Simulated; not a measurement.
# How long does CCSD(T) take for CH5LiSSi?

CH5LiSSi has 9 atoms, and is taken here as neutral and with spin multiplicity 1. A run at the CCSD(T)/def2-TZVPP level (204 basis functions) took 25 s, on 2 threads of an Intel Xeon 6975P-C (Granite Rapids). Every run below took under a minute.

Neighbour distances include: C–S 1.78 Å, Si–C 1.81 Å, Li–S 2.29 Å, Li–Si 2.56 Å. Single points, computed with an electronic-structure code. Settings: def2-TZVPP (204 functions). Each run used 2 threads of an Intel Xeon 6975P-C (Granite Rapids).
- PBE-D4: 2.0 s; energy −735.94921 hartree
- r²SCAN-D4: 4.5 s; energy −736.26529 hartree
- B3LYP-D4: 2.6 s; energy −736.41054 hartree
- PBE0-D4: 2.7 s; energy −736.02216 hartree, HOMO–LUMO gap 4.66 eV
- ωB97M-V: 7.0 s; energy −736.26630 hartree
- CCSD(T) (11 frozen orbitals): 25 s; energy −735.31873 hartree, correlation energy −0.60529 hartree

At the same numerical settings on the same kind of machine, r²SCAN-D4 took about 2.2 times as long as PBE-D4, ωB97M-V about 3.5 times and CCSD(T) about 12 times.

The CCSD(T) run was launched with `dft run in.yaml --threads 2 --pin off --events-out ev --progress --plain --max-ram 4352MiB`.

Times are wall-clock times, each measured once on a shared host, where other jobs can slow it. The times of the program are those of a development build of December 2026. Unless noted, its times include a search for a lower state from other starts. The results hold for the settings shown, and need not be converged.
